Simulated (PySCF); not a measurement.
# What BHandHLYP and PBE0 cost for C5H5O2

C5H5O2 (SMILES C=C=CCC(=O)[O-]) has 12 atoms, and is taken here with a charge of −1 and with spin multiplicity 1. An NMR calculation at the PBE0/IGLO-II level (184 basis functions) took 32 s in PySCF, on 1 thread of an Intel Xeon Platinum 8175M (Skylake). Every run below took under a minute.

Neighbour distances: C–O 1.23 Å, C–C 1.30 to 1.62 Å, C–H 1.08 to 1.09 Å. NMR calculations with field gradients, computed with PySCF 2.14.0 (with in-house routines). Settings: density fitting. Each one ran with 1 thread of an Intel Xeon Platinum 8175M (Skylake).
- BHandHLYP (aug-pcSseg-1, 227 functions): 45 s; mean C shielding 61.1 ppm, mean H shielding 27.87 ppm, HOMO–LUMO gap 5.41 eV
- PBE0 (IGLO-II, 184 functions): 32 s; mean C shielding 68.9 ppm, mean H shielding 28.24 ppm, HOMO–LUMO gap 5.33 eV

No cost ratio is given, since the runs differ in settings.

Times are wall-clock times, each measured once on a host shared with other jobs, which makes it rough. Results belong to these settings; their convergence is not shown here.
